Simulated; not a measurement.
Timings for C2H5BS: LDA, CCSD(T) and more

C2H5BS has 9 atoms, and is taken here as neutral and with spin multiplicity 1. A run at the CCSD(T)/def2-TZVPP level (205 basis functions) took 89 s, on 2 threads of an Arm Neoverse V1.

Neighbour distances include: C–S 1.77 Å, B–S 1.97 Å, C–C 1.50 Å, B–C 1.54 to 1.56 Å. Single points, computed with an electronic-structure code. Each one ran with 2 threads of an Arm Neoverse V1.

Method      Basis                       Energy (hartree)  Correlation energy (hartree)  HOMO–LUMO gap (eV)  Dipole (D)  Wall time  Notes
LDA         def2-TZVPP (205 functions)  −499.86048        –                             4.95                –           2.1 s
revPBE-D4   def2-TZVPP (205 functions)  −502.17699        –                             5.04                –           2.9 s
B97M-V      def2-TZVPP (205 functions)  −502.17024        –                             5.55                –           14 s
r²SCAN-D4   def2-TZVPP (205 functions)  −502.16251        –                             5.52                1.54        7.5 s      also forces
HSE06-D4    def2-TZVPP (205 functions)  −501.97549        –                             6.39                –           4.0 s
PBE0-D4     def2-TZVPP (205 functions)  −501.99019        –                             7.18                –           3.7 s
r²SCAN0-D4  def2-TZVPP (205 functions)  −502.15066        –                             7.51                –           7.5 s
B2PLYP      def2-TZVPP (205 functions)  −502.02034        –                             –                   –           8.0 s      8 frozen orbitals
MP2         def2-QZVPP (391 functions)  −501.52200        −0.67035                      –                   –           29 s       8 frozen orbitals
RPA@PBE     def2-TZVPP (205 functions)  −501.84503        −1.04952                      –                   –           6.5 s      8 frozen orbitals
CCSD(T)     def2-TZVPP (205 functions)  −501.53089        −0.69524                      –                   –           89 s       8 frozen orbitals

At the same numerical settings on the same kind of machine, B2PLYP/def2-TZVPP took about 3.8 times as long as LDA/def2-TZVPP, RPA@PBE/def2-TZVPP about 3.1 times and CCSD(T)/def2-TZVPP about 42 times. No ratio to LDA/def2-TZVPP is drawn for r²SCAN-D4/def2-TZVPP or MP2/def2-QZVPP, since the runs differ in settings.

The CCSD(T)/def2-TZVPP run was launched with:
    dft run in.yaml --threads 2 --pin off --events-out ev --progress --plain --max-ram 4352MiB

Times are wall-clock times, each measured once on a shared host, where other jobs can slow it. The times of the program are those of a development build of December 2026. Unless noted, its times include a search for a lower state from other starts. Results belong to these settings; their convergence is not shown here.
